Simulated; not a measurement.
# AlHBrCl2F: results and run times by method

AlHBrCl2F has 6 atoms, and is taken here as neutral and with spin multiplicity 1. A geometry optimisation at the BHLYP-D4/def2-SVP level (105 basis functions) needed 41 s, on 2 threads of an Arm Neoverse V2. Every run below took under a minute.

Neighbour distances at the start: Al–Cl 2.06 to 2.18 Å, Al–F 1.64 Å, Br–H 1.50 Å. No bond of normal length joins AlCl2F and HBr, which come within 2.57 Å. Geometry optimisation, computed with an electronic-structure code. Settings: def2-SVP (105 functions). BHLYP-D4 took 41 s on 2 threads of an Arm Neoverse V2. Result: energy −3836.87062 hartree, dipole 3.80 D.

Neighbour distances at the start: Al–Cl 2.09 Å, Al–F 1.69 Å, Br–H 1.51 Å. No bond of normal length joins AlCl2F and HBr, which come within 2.12 Å. Geometry optimisation, computed with an electronic-structure code. Settings: def2-SVP (105 functions). BLYP took 28 s on 2 threads of an Arm Neoverse V1. Result: energy −3836.90005 hartree, dipole 2.74 D.

The BHLYP-D4 run was launched with `dft run input.yaml --threads 2 --pin off --max-ram 3072MiB --backend cpu --events-out ev --progress --plain --runs-dir out`.

Each time is the wall time of a single run on a shared host, where other jobs can slow it. The program was a development build of December 2026, and later builds may differ in speed. Unless noted, its times include a search for a lower state from other starts. The results hold for the settings shown, and need not be converged.
